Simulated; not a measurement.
# TiFe2 at 2 levels of theory: results, times and hardware

The system is a crystal of composition TiFe2. A relaxation of cell and atoms at the r²SCAN level (3 atoms, 6×6×6 k mesh) took 49 s, on 1 thread of an Arm Neoverse V2.

Starting cell: 3 atoms, space group Fm-3m, edges of 3.783 Å, angles of 60°, 12.76 Å³ per atom. Relaxations of cell and atoms, computed with an electronic-structure code. Further output: populations. Settings: a 6×6×6 k mesh; spin-polarised.

| Method | Basis | Relaxed volume (Å³/atom) | Gap (eV) | Net moment (μB) | Wall time | Hardware |
| --- | --- | --- | --- | --- | --- | --- |
| PBE | PAW, 420 eV | 15.05 | none | 2.98 | 21 s | 1 thread, Intel Xeon Platinum 8488C (Sapphire Rapids) |
| r²SCAN | PAW, 500 eV | 15.46 | none | 3.08 | 49 s | 1 thread, Arm Neoverse V2 |

No ratio is drawn from the two times, since the runs differ in hardware and settings.

The r²SCAN run was launched with `dft run input.yaml --threads 1 --pin off --max-ram 3072MiB --backend cpu --events-out ev --progress --plain --runs-dir out`.

Each time is the wall time of a single run on a host shared with other jobs, which makes it rough. The times of the program are those of a development build of December 2026. Some runs may not have reached the lowest state. Results belong to these settings; their convergence is not shown here.
